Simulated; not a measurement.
# How long does PBE0 take for C9H14O3S2?

C9H14O3S2 has 28 atoms, and is taken here with a charge of −1 and with spin multiplicity 2. A run at the PBE0-D4/def2-SVP level (274 basis functions) took 34 s, on 4 threads of an Arm Neoverse V2.

Neighbour distances: S–O 1.47 to 1.51 Å, C–S 1.78 to 1.82 Å, C–C 1.39 Å, C–H 1.09 to 1.11 Å. No bond of normal length joins CH3O3S and C8H11S, which come within 1.86 Å. Single points, computed with an electronic-structure code. Settings: unrestricted; no search from other starts. Hardware for each run: 4 threads of an Arm Neoverse V2.
- PBE-D4 (def2-SVP, 274 functions; started from an earlier run): 16 s; energy −1371.64516 hartree
- PBE0-D4 (def2-SVP, 274 functions): 34 s; energy −1371.73879 hartree
- ωB97 (6-31G*, 232 functions): 32 s; energy −1373.15648 hartree

No ratio to PBE-D4/def2-SVP is drawn for PBE0-D4/def2-SVP or ωB97/6-31G*, since the runs differ in settings. The highest filled level lies above zero in at least one run, where the extra charge is then held only by the finite basis.

The PBE0-D4/def2-SVP run was launched with `dft run in.yaml --threads 4 --pin off --events-out ev --progress --plain --max-ram 6963MiB`.

Each time is the wall time of a single run on a host shared with other jobs, which makes it rough. The times of the program are those of a development build of December 2026. The results hold for the settings shown, and need not be converged.
